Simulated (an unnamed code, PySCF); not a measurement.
C4H6F2S2 at 5 levels of theory: results, times and hardware

C4H6F2S2 (SMILES FC(F)C1SCCS1) has 14 atoms, and is taken here as neutral and with spin multiplicity 1. A run at the CCSD(T)/def2-SVP level (150 basis functions) took 53 s in the unnamed code, on 4 threads of an Arm Neoverse V1.

Neighbour distances: C–S 1.81 to 1.84 Å, C–F 1.35 Å, C–C 1.51 to 1.52 Å, C–H 1.09 to 1.10 Å. TDDFT calculations with polarisability, run with PySCF 2.14.0 (with in-house routines). Settings: def2-SVPD (228 functions); density fitting.

Method  Lowest singlet excitation (eV)  HOMO–LUMO gap (eV)  Notes
BP86    4.59                            4.50                1 singlet; continuum solvent, chloroform
PBE0    5.06                            6.58                6 singlets and 2 triplets

Another geometry was used too. Neighbour distances: C–S 1.82 to 1.85 Å, C–F 1.36 Å, C–C 1.52 to 1.53 Å, C–H 1.10 to 1.11 Å. Single points, run with the unnamed code. Each run used 4 threads of an Arm Neoverse V1.

Method   Basis                       Energy (hartree)  Correlation energy (hartree)  Wall time  Notes
MP2      def2-TZVPP (354 functions)  −1150.58031       −1.51401                      17 s       16 frozen orbitals
CCSD(T)  def2-SVP (150 functions)    −1149.64281       −1.27776                      53 s       16 frozen orbitals

No ratio is drawn from the two times, since the runs differ in settings.

Neighbour distances: C–S 1.81 to 1.84 Å, C–F 1.35 Å, C–C 1.51 to 1.52 Å, C–H 1.09 to 1.10 Å. Single point, run with the unnamed code. Settings: def2-SVP (150 functions); no search from other starts. r²SCAN-D4 took 2.7 s on 4 threads of an Arm Neoverse V1. Result: energy −1151.35983 hartree.

The CCSD(T)/def2-SVP run was launched with:
    dft run input.yaml --threads 4 --pin off --max-ram 7830MiB --events-out events.jsonl --progress --plain --runs-dir runs

Each time is the wall time of a single run on a host shared with other jobs, which makes it rough. The unnamed code was a development build of December 2026, and later builds may differ in speed. Unless noted, its times include a search for a lower state from other starts. Results belong to these settings; their convergence is not shown here.
